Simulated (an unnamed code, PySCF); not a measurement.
# How long does CCSD(T) take for C4H4F?

C4H4F (SMILES FCc1c[cH+]1) has 9 atoms, and is taken here with a charge of +1 and with spin multiplicity 1. A run at the CCSD(T)/def2-SVP level (90 basis functions) took 6.6 s in the unnamed code, on 1 thread of an Intel Xeon Platinum 8488C (Sapphire Rapids).

Neighbour distances: C–F 1.34 Å, C–C 1.36 to 1.47 Å, C–H 1.09 to 1.11 Å. Single points, run with the unnamed code. Hardware for each run: 1 thread of an Intel Xeon Platinum 8488C (Sapphire Rapids).
- MP2 (def2-TZVPP, 211 functions; 5 frozen orbitals): 4.8 s; energy −253.82913 hartree, correlation energy −0.82994 hartree
- CCSD(T) (def2-SVP, 90 functions; 5 frozen orbitals): 6.6 s; energy −253.42421 hartree, correlation energy −0.72530 hartree

No ratio is drawn from the two times, since the runs differ in settings.

Another geometry was used too. Neighbour distances: C–F 1.37 Å, C–C 1.38 to 1.48 Å, C–H 1.07 to 1.10 Å. TDDFT calculation with polarisability and fields on a grid, run with PySCF 2.14.0 (with in-house routines). Settings: def2-SVPD (135 functions); density fitting; PBE0 (6 singlets and 2 triplets). Result: lowest singlet excitation 5.53 eV, HOMO–LUMO gap 7.24 eV.

Another geometry was used too. Neighbour distances: C–F 1.35 Å, C–C 1.36 to 1.44 Å, C–H 1.07 to 1.11 Å. Single point, computed with the unnamed code. Settings: def2-SVP (90 functions); no search from other starts. r²SCAN-D4 took 1.5 s on 1 thread of an Intel Xeon Platinum 8488C (Sapphire Rapids). Result: energy −253.95337 hartree.

The CCSD(T)/def2-SVP run was launched with `dft run input.yaml --threads 1 --pin off --max-ram 2610MiB --events-out events.jsonl --progress --plain --runs-dir runs`.

Times are wall-clock times, each measured once on a host shared with other jobs, which makes it rough. The times of the unnamed code are those of a development build of December 2026. Unless noted, its times include a search for a lower state from other starts. The results hold for the settings shown, and need not be converged.
